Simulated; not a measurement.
The cost of calculations on C3H11ClSi2

C3H11ClSi2 (SMILES C[SiH2]C(C)([SiH3])Cl) has 17 atoms, and is taken here as neutral and with spin multiplicity 1. A geometry optimisation at the B3LYP/6-31G level (88 basis functions) finished in 3.5 min, on 1 thread of an Intel Xeon at 2.5 GHz (Skylake/Cascade Lake). Every run below took under five minutes.

Neighbour distances at the start include: C–Cl 1.85 Å, Si–C 1.84 to 1.87 Å, C–C 1.53 Å, Si–H 1.48 to 1.52 Å. Geometry optimisations, computed with an electronic-structure code.

Method  Basis                  Energy (hartree)  Dipole (D)  Wall time  Hardware                                                Notes
B3LYP   6-31G (88 functions)   −1160.02157       3.10        3.5 min    1 thread, Intel Xeon at 2.5 GHz (Skylake/Cascade Lake)
PBE0    STO-3G (53 functions)  −1146.52678       2.77        70 s       1 thread, Intel Xeon Platinum 8259CL (Cascade Lake)     no search from other starts

No ratio is drawn from the two times, since the runs differ in hardware and settings.

The B3LYP/6-31G run was launched with:
    dft run input.yaml --threads 1 --pin off --max-ram 2048MiB --backend cpu --events-out ev --progress --plain --runs-dir out

Times are wall-clock times, each measured once on a shared host, where other jobs can slow it. The times of the program are those of a development build of December 2026. Unless noted, its times include a search for a lower state from other starts. Results belong to these settings; their convergence is not shown here.
